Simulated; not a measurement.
Timings for Nb3H13O14: PBE, PBE0 and more

Nb3H13O14 has 30 atoms, and is taken here as neutral and with spin multiplicity 3, which need not be its ground state. A run at the PBE0-D4/def2-TZVP level (632 basis functions) took 34 s, on one NVIDIA H100 GPU and 2 threads of an AMD EPYC 7R13 (Zen 3). Every run below took under a minute.

Neighbour distances: Nb–Nb 3.26 to 4.08 Å, Nb–O 1.87 to 2.23 Å, O–H 0.96 to 0.99 Å. Single points, run with an electronic-structure code. Settings: unrestricted; no search from other starts; density fitting; core potential. Each one ran with one NVIDIA H100 GPU and 2 threads of an AMD EPYC 7R13 (Zen 3).

Method         Basis                       Energy (hartree)  Dipole (D)  Wall time  Notes
PBE-D4         def2-TZVP (632 functions)   −1232.07423       –           35 s       started from an earlier run
revPBE-D3(BJ)  def2-mTZVP (474 functions)  −1232.79141       2.77        28 s       also forces
PBE0-D4        def2-TZVP (632 functions)   −1231.86871       –           34 s

No ratio to PBE-D4/def2-TZVP is drawn for PBE0-D4/def2-TZVP, since the runs differ in settings. A busy host probably lengthened the runs of PBE-D4/def2-TZVP, revPBE-D3(BJ)/def2-mTZVP and PBE0-D4/def2-TZVP.

The PBE0-D4/def2-TZVP run was launched with:
    dft run in.yaml --threads 2 --pin off --events-out ev --progress --plain --max-ram 32768MiB --backend cuda --devices 0, --max-vram 18GiB

Times are wall-clock times, each measured once on a shared host, where other jobs can slow it. Other jobs may have used the GPU too. The program was a development build of December 2026, and later builds may differ in speed. Results belong to these settings; their convergence is not shown here.
